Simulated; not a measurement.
# Timings for Si2H2BrClF: r²SCAN, CCSD(T) and more

Si2H2BrClF (SMILES F[SiH2][Si+](Cl)Br) has 7 atoms, and is taken here with a charge of +1 and with spin multiplicity 1. A run at the CCSD(T)/def2-SVP level (110 basis functions) finished in 15 s, on 2 threads of an Intel Xeon Platinum 8375C (Ice Lake). Every run below took under a minute.

Neighbour distances include: Si–Br 2.14 Å, Si–Cl 2.00 Å, Si–Si 2.40 Å, Si–F 1.61 Å. Single points, run with an electronic-structure code. Each one ran with 2 threads of an Intel Xeon Platinum 8375C (Ice Lake).

| Method | Basis | Energy (hartree) | Correlation energy (hartree) | HOMO–LUMO gap (eV) | Wall time | Notes |
| --- | --- | --- | --- | --- | --- | --- |
| PBE0 | def2-TZVPD (247 functions) | −3713.52475 | – | 5.51 | 18 s | also forces |
| MP2 | def2-TZVPP (233 functions) | −3711.25304 | −0.91774 | – | 9.6 s | 25 frozen orbitals |
| CCSD(T) | def2-SVP (110 functions) | −3710.28344 | −0.77253 | – | 15 s | 25 frozen orbitals |

No ratio to PBE0/def2-TZVPD is drawn for MP2/def2-TZVPP or CCSD(T)/def2-SVP, since the runs differ in settings.

Another geometry was used too. Neighbour distances include: Si–Br 2.19 Å, Si–Cl 1.95 Å, Si–Si 2.39 Å, Si–F 1.59 Å. Single point, computed with an electronic-structure code. Settings: def2-SVP (110 functions); no search from other starts. r²SCAN-D4 took 1.9 s on 2 threads of an Intel Xeon Platinum 8375C (Ice Lake). Result: energy −3713.36401 hartree, HOMO–LUMO gap 3.70 eV.

The CCSD(T)/def2-SVP run was launched with `dft run input.yaml --threads 2 --pin off --max-ram 4350MiB --events-out events.jsonl --progress --plain --runs-dir runs`.

Each time is the wall time of a single run on a shared host, where other jobs can slow it. The times of the program are those of a development build of December 2026. Unless noted, its times include a search for a lower state from other starts. Results belong to these settings; their convergence is not shown here.
